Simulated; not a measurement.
# The cost of calculations on C4H3NO2S

C4H3NO2S (SMILES O=COc1nccs1) has 11 atoms, and is taken here as neutral and with spin multiplicity 1. A run at the r²SCAN-D4/def2-SVP level (131 basis functions) needed 1.8 s, on 4 threads of an Arm Neoverse V1. Every run below took under ten seconds.

Neighbour distances include: C–S 1.72 to 1.75 Å, C–O 1.19 to 1.36 Å, C–N 1.28 to 1.35 Å, C–C 1.36 Å. Single points, run with an electronic-structure code. Each one ran with 4 threads of an Arm Neoverse V1.
- r²SCAN-D4 (def2-SVP, 131 functions; no search from other starts): 1.8 s; energy −756.99839 hartree
- HF (STO-3G, 47 functions): 0.20 s; energy −745.92122 hartree

No ratio is drawn from the two times, since the runs differ in settings.

The r²SCAN-D4/def2-SVP run was launched with `dft run input.yaml --threads 4 --pin off --max-ram 7830MiB --events-out events.jsonl --progress --plain --runs-dir runs`.

Each time is the wall time of a single run on a shared host, where other jobs can slow it. The program was a development build of December 2026, and later builds may differ in speed. Unless noted, its times include a search for a lower state from other starts. The results hold for the settings shown, and need not be converged.
